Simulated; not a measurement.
# What PBE and HSE06 cost for Li16Nb16O49

The system is a supercell of composition Li16Nb16O49 with a charge of −1 per cell. A run at the HSE06 level (81 atoms, 1×1×1 k mesh) finished in 5.1 min, on 8 threads of an Arm Neoverse V1, building on an earlier run. Every run below took under ten minutes.

Cell: 81 atoms, edges of 11.101 Å, angles of 55.7°, 10.76 Å³ per atom. Single points with forces, run with an electronic-structure code. Settings: a 1×1×1 k mesh; spin-polarised; total moment held. Each run used 8 threads of an Arm Neoverse V1.
- PBE (plane waves to 420 eV with PAW (an earlier set); started from an earlier run): 10 s; gap 1.28 eV, largest force 0.010 eV/Å, net moment 1.00 μB
- r²SCAN (plane waves to 500 eV with PAW (an earlier set)): 40 s; gap 2.02 eV, largest force 0.289 eV/Å, net moment 1.00 μB
- HSE06 (plane waves to 420 eV with PAW (an earlier set); started from an earlier run; also populations, field gradients and analysis of states): 5.1 min; gap 3.45 eV, largest force 0.780 eV/Å, net moment 1.00 μB

No ratio to PBE is drawn for r²SCAN or HSE06, since the runs differ in settings. The gap is 2.17 eV wider with HSE06 than with PBE.

The HSE06 run was launched with `dft run input.yaml --threads 8 --pin off --max-ram 18841MiB --backend cpu --events-out ev --progress --plain --runs-dir out`.

Times are wall-clock times, each measured once on a shared host, where other jobs can slow it. The times of the program are those of a development build of December 2026. With spin, its times can include a search for a lower state. Gaps lie between the cell's highest filled and lowest empty level on the k mesh. The 1×1×1 mesh is coarse, and a denser one would cost more. The results hold for the settings shown, and need not be converged.
